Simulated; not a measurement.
# Timings for C3H12Ge2: PBE, CCSD(T) and more

C3H12Ge2 has 17 atoms, and is taken here as neutral and with spin multiplicity 1. A run at the CCSD(T)/def2-SVP level (166 basis functions) needed 83 s, on 4 threads of an Arm Neoverse V1, building on an earlier run. Every run below took under five minutes.

Neighbour distances: Ge–Ge 2.44 Å, Ge–C 1.98 Å, Ge–H 1.56 Å, C–H 1.11 Å. Single points, computed with an electronic-structure code. Settings: no search from other starts; started from an earlier run. Hardware for each run: 4 threads of an Arm Neoverse V1.

| Method | Basis | Energy (hartree) | Correlation energy (hartree) | HOMO–LUMO gap (eV) | Dipole (D) | Wall time | Notes |
| --- | --- | --- | --- | --- | --- | --- | --- |
| PBE-D4 | def2-TZVP (261 functions) | −4274.81056 | – | 6.24 | 1.28 | 4.7 s | also forces |
| B97M-V | def2-TZVP (261 functions) | −4274.84091 | – | 6.65 | – | 18 s |  |
| r²SCAN-D4 | def2-TZVP (261 functions) | −4275.52165 | – | 6.95 | – | 9.0 s |  |
| PBE0-D4 | def2-TZVP (261 functions) | −4274.94870 | – | 8.10 | – | 7.5 s |  |
| r²SCANh-D4 | def2-TZVP (261 functions) | −4275.50287 | – | 7.61 | – | 12 s |  |
| PBE-QIDH | def2-TZVP (261 functions) | −4274.25836 | – | – | – | 12 s | 21 frozen orbitals |
| MP2 | def2-TZVP (261 functions) | −4272.42302 | −1.03657 | – | – | 7.0 s | 21 frozen orbitals |
| RPA@PBE | def2-TZVP (261 functions) | −4273.01636 | −1.71137 | – | – | 11 s | 21 frozen orbitals |
| CCSD(T) | def2-SVP (166 functions) | −4271.72961 | −0.99979 | – | – | 83 s | 21 frozen orbitals |

No ratio to PBE-D4/def2-TZVP is drawn for the higher levels, since the runs differ in settings.

The CCSD(T)/def2-SVP run was launched with `dft run in.yaml --threads 4 --pin off --events-out ev --progress --plain --max-ram 4787MiB`.

Each time is the wall time of a single run on a shared host, where other jobs can slow it. The program was a development build of December 2026, and later builds may differ in speed. The results hold for the settings shown, and need not be converged.
